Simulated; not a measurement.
# How long does r²SCAN take for CoAl31O47?

The system is a supercell of composition CoAl31O47 with a charge of +1 per cell. A run at the r²SCAN level (79 atoms, 1×1×1 k mesh) took 61 s, on 8 threads of an AMD EPYC 9R45 (Zen 5). Every run below took under five minutes.

Cell: 79 atoms, edges of 10.361 Å, angles of 55.3°, 8.87 Å³ per atom. Single points with forces, computed with an electronic-structure code. Settings: spin-polarised; total moment held. Each one ran with 8 threads of an AMD EPYC 9R45 (Zen 5).

| Method | Basis | k mesh | Gap (eV) | Largest force (eV/Å) | Net moment (μB) | Wall time | Notes |
| --- | --- | --- | --- | --- | --- | --- | --- |
| PBE | PAW (an earlier set), 420 eV | 2×2×2 shifted | 1.02 | 0.060 | 1.00 | 34 s | started from an earlier run; also populations, field gradients and analysis of states |
| r²SCAN | PAW (an earlier set), 500 eV | 1×1×1 | 1.99 | – | 1.00 | 61 s |  |

No cost ratio is given, since the runs differ in settings.

The r²SCAN run was launched with `dft run input.yaml --threads 8 --pin off --max-ram 18841MiB --backend cpu --events-out ev --progress --plain --runs-dir out`.

Times are wall-clock times, each measured once on a host shared with other jobs, which makes it rough. The program was a development build of December 2026, and later builds may differ in speed. With spin, its times can include a search for a lower state. Gaps lie between the cell's highest filled and lowest empty level on the k mesh. The 1×1×1 mesh is coarse, and a denser one would cost more. Some runs may not have reached the lowest state. Results belong to these settings; their convergence is not shown here.
